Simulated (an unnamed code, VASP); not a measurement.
# What r²SCAN cost for Zr8N8

The system is a slab of composition Zr8N8. A run at the r²SCAN+rVV10 level (16 atoms, 9×9×1 k mesh) finished in 16 s in the unnamed code, on one NVIDIA H100 GPU and 4 threads of an AMD EPYC 7R13 (Zen 3).

Cell: 16 atoms, edges of 6.790, 6.790 and 29.058 Å, angles of 90°, 90° and 120°. Single point with forces, computed with the unnamed code. Settings: plane waves to 500 eV with PAW (an earlier set); a 9×9×1 k mesh; no spin polarisation. r²SCAN+rVV10 took 16 s on one NVIDIA H100 GPU and 4 threads of an AMD EPYC 7R13 (Zen 3). Result: no gap, largest force 1.387 eV/Å.

The forces show that the atoms are well away from equilibrium.

Another structure of this composition, at the start: 16 atoms, edges of 6.266, 6.266 and 26.060 Å, angles of 90°, 90° and 120°. Relaxation of the atoms, computed with VASP 6.6.1. Settings: plane waves to 520 eV with PAW (N, Zr_sv); a 6×6×1 k mesh; no spin polarisation; PBE, with 1 MPI rank on an Intel Xeon (Emerald Rapids). Result: no gap.

Times are wall-clock times, each measured once on a shared host, where other jobs can slow it. Other jobs may have used the GPU too. The unnamed code was a development build of December 2026, and later builds may differ in speed. Results belong to these settings; their convergence is not shown here.
